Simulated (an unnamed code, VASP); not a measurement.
# How long does HSE06 take for TlBi?

The system is a crystal of composition TlBi. A run at the HSE06 level (2 atoms, 4×4×4 k mesh) finished in 11 min in VASP, with 1 MPI rank on an AMD EPYC (Zen 5).

Cell: 2 atoms, space group Pm-3m, edges of 3.992 Å, angles of 90°, 31.80 Å³ per atom. Single points, computed with VASP 6.6.1. Settings: no spin polarisation.

| Method | Basis | k mesh | Gap (eV) | Pressure (GPa) | Wall time | Hardware |
| --- | --- | --- | --- | --- | --- | --- |
| PBE | PAW (Bi_d, Tl_d), 520 eV | 6×6×6 | none | −0.4 | 8.3 s | 1 MPI rank, Intel Xeon 6975P-C (Granite Rapids) |
| r²SCAN | PAW (Bi_d, Tl_d), 550 eV | 4×4×4 | none | −1.1 | 23 s | 1 MPI rank, Intel Xeon |
| HSE06 | PAW (Bi_d, Tl_d), 400 eV | 4×4×4 | none | −2.4 | 11 min | 1 MPI rank, AMD EPYC (Zen 5) |
| PBE0 | PAW (Bi_d, Tl_d), 400 eV | 4×4×4 | none | −2.6 | 11 min | 1 MPI rank, AMD EPYC (Zen 5) |

No ratio to PBE is drawn for r²SCAN, HSE06 or PBE0, since the runs differ in hardware and settings. The times of r²SCAN, HSE06 and PBE0 include a first step with PBE, which took 5.8 s, 6.1 s and 6.4 s.

The starting cell is the same as above. Relaxations of cell and atoms, run with the unnamed code. Settings: a 7×7×7 k mesh; no spin polarisation. Hardware for each run: 2 threads of an Intel Xeon Platinum 8259CL (Cascade Lake).

| Method | Basis | Relaxed volume (Å³/atom) | Gap (eV) |
| --- | --- | --- | --- |
| PBE | PAW, 420 eV | 31.66 | none |
| r²SCAN | PAW, 500 eV | 30.95 | none |

Each step of the HSE06 run was launched with `mpirun -np 1 vasp_std > vasp.out`.

Times are wall-clock times, each measured once on a host shared with other jobs, which makes it rough. Results belong to these settings; their convergence is not shown here.
